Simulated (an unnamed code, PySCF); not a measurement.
# How long does CCSD(T) take for C3H2ClF?

C3H2ClF (SMILES C#CC(F)Cl) has 7 atoms, and is taken here as neutral and with spin multiplicity 1. A run at the CCSD(T)/def2-SVP level (84 basis functions) took 3.9 s in the unnamed code, on 2 threads of an Intel Xeon at 2.7 GHz.

Neighbour distances: C–Cl 1.80 Å, C–F 1.36 Å, C–C 1.20 to 1.44 Å, C–H 1.05 to 1.10 Å. NMR calculations, run with PySCF 2.14.0 (with in-house routines). Settings: pcSseg-1 (102 functions); density fitting. Each one ran with 1 thread of an Arm Neoverse V1.
- BP86: mean C shielding 92.1 ppm, mean H shielding 26.90 ppm, HOMO–LUMO gap 5.64 eV
- PBE0 (also field gradients): mean C shielding 97.5 ppm, mean H shielding 27.02 ppm, HOMO–LUMO gap 7.99 eV

Another geometry was used too. Neighbour distances: C–Cl 1.81 Å, C–F 1.36 Å, C–C 1.21 to 1.45 Å, C–H 1.08 to 1.10 Å. Single points, computed with the unnamed code. Each one ran with 2 threads of an Intel Xeon at 2.7 GHz.
- MP2 (def2-TZVPP, 194 functions; 9 frozen orbitals): 3.9 s; energy −674.62102 hartree, correlation energy −0.90179 hartree
- CCSD(T) (def2-SVP, 84 functions; 9 frozen orbitals): 3.9 s; energy −674.06014 hartree, correlation energy −0.75699 hartree

No cost ratio is given, since the runs differ in settings.

Neighbour distances: C–Cl 1.80 Å, C–F 1.36 Å, C–C 1.20 to 1.44 Å, C–H 1.05 to 1.10 Å. Single point, computed with the unnamed code. Settings: def2-SVP (84 functions); no search from other starts. r²SCAN-D4 took 1.1 s on 2 threads of an Intel Xeon at 2.7 GHz. Result: energy −675.02157 hartree.

The CCSD(T)/def2-SVP run was launched with `dft run input.yaml --threads 2 --pin off --max-ram 4350MiB --events-out events.jsonl --progress --plain --runs-dir runs`.

Times are wall-clock times, each measured once on a shared host, where other jobs can slow it. The times of the unnamed code are those of a development build of December 2026. Unless noted, its times include a search for a lower state from other starts. Results belong to these settings; their convergence is not shown here.
